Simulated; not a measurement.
AlSi2HO at 2 levels of theory: results, times and hardware

AlSi2HO has 5 atoms, and is taken here as neutral and with spin multiplicity 3, which need not be its ground state. A run at the PBE0/def2-TZVPD level (178 basis functions) needed 15 s, on 1 thread of an Intel Xeon 6975P-C (Granite Rapids). Every run below took under a minute.

Neighbour distances: Si–Si 2.18 Å, Al–Si 2.38 Å, Al–O 1.69 Å, O–H 0.96 Å. Single point, run with an electronic-structure code. Settings: def2-TZVPD (178 functions); unrestricted. PBE0 took 15 s on 1 thread of an Intel Xeon 6975P-C (Granite Rapids). Result: energy −896.82728 hartree.

Another geometry was used too. Neighbour distances: Si–Si 2.23 Å, Al–Si 2.42 to 2.45 Å, Al–O 1.68 Å, O–H 0.95 Å. Single point, computed with an electronic-structure code. Settings: def2-SVP (73 functions); unrestricted; no search from other starts. r²SCAN-D4 took 3.0 s on 1 thread of an Intel Xeon 6975P-C (Granite Rapids). Result: energy −896.76660 hartree.

The PBE0/def2-TZVPD run was launched with:
    dft run input.yaml --threads 1 --pin off --max-ram 2610MiB --events-out events.jsonl --progress --plain --runs-dir runs

Each time is the wall time of a single run on a host shared with other jobs, which makes it rough. The program was a development build of December 2026, and later builds may differ in speed. Unless noted, its times include a search for a lower state from other starts. The results hold for the settings shown, and need not be converged.
